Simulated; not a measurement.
# The cost of calculations on CuSnSi2H2

CuSnSi2H2 (SMILES [SiH]1=[Sn]=[SiH][Cu-]1) has 6 atoms, and is taken here with a charge of −1 and with spin multiplicity 1. A run at the CCSD(T)/def2-SVPD level (130 basis functions) needed 30 s, on 2 threads of an Intel Xeon 6975P-C (Granite Rapids). Every run below took under a minute.

Neighbour distances: Sn–Si 2.57 Å, Cu–Si 2.28 Å, Si–H 1.53 Å. Single points, computed with an electronic-structure code. Settings: core potential. Each one ran with 2 threads of an Intel Xeon 6975P-C (Granite Rapids).

| Method | Basis | Energy (hartree) | Correlation energy (hartree) | HOMO–LUMO gap (eV) | Wall time | Notes |
| --- | --- | --- | --- | --- | --- | --- |
| PBE0 | def2-TZVPD (208 functions) | −2434.60741 | – | 2.95 | 8.7 s | also forces |
| MP2 | def2-TZVPPD (253 functions) | −2432.78354 | −1.47219 | – | 16 s | 19 frozen orbitals |
| CCSD(T) | def2-SVPD (130 functions) | −2431.65754 | −0.77267 | – | 30 s | 19 frozen orbitals |

No ratio to PBE0/def2-TZVPD is drawn for MP2/def2-TZVPPD or CCSD(T)/def2-SVPD, since the runs differ in settings.

The CCSD(T)/def2-SVPD run was launched with `dft run input.yaml --threads 2 --pin off --max-ram 4350MiB --events-out events.jsonl --progress --plain --runs-dir runs`.

Each time is the wall time of a single run on a host shared with other jobs, which makes it rough. The program was a development build of December 2026, and later builds may differ in speed. Unless noted, its times include a search for a lower state from other starts. Results belong to these settings; their convergence is not shown here.
